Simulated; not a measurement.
CH6SSi: results and run times by method

CH6SSi (SMILES [SiH3]CS) has 9 atoms, and is taken here as neutral and with spin multiplicity 3, which need not be its ground state. A run at the r²SCAN-D4/def2-SVP level (80 basis functions) finished in 2.2 s, on 1 thread of an Intel Xeon 6975P-C (Granite Rapids).

Neighbour distances include: C–S 1.81 Å, Si–C 1.88 Å, S–H 1.34 Å, Si–H 1.48 to 1.49 Å. Single point with forces, computed with an electronic-structure code. Settings: cc-pVDZ (80 functions); restricted open-shell. LDA took 4.1 s on 2 threads of an Arm Neoverse V1. Result: energy −726.23827 hartree, dipole 1.25 D.

Another geometry was used too. Neighbour distances include: C–S 1.83 Å, Si–C 1.91 Å, S–H 1.33 Å, Si–H 1.46 Å. Single point, run with an electronic-structure code. Settings: def2-SVP (80 functions); unrestricted; no search from other starts. r²SCAN-D4 took 2.2 s on 1 thread of an Intel Xeon 6975P-C (Granite Rapids). Result: energy −728.87072 hartree.

The r²SCAN-D4/def2-SVP run was launched with:
    dft run input.yaml --threads 1 --pin off --max-ram 2610MiB --events-out events.jsonl --progress --plain --runs-dir runs

Each time is the wall time of a single run on a host shared with other jobs, which makes it rough. The program was a development build of December 2026, and later builds may differ in speed. Unless noted, its times include a search for a lower state from other starts. Results belong to these settings; their convergence is not shown here.
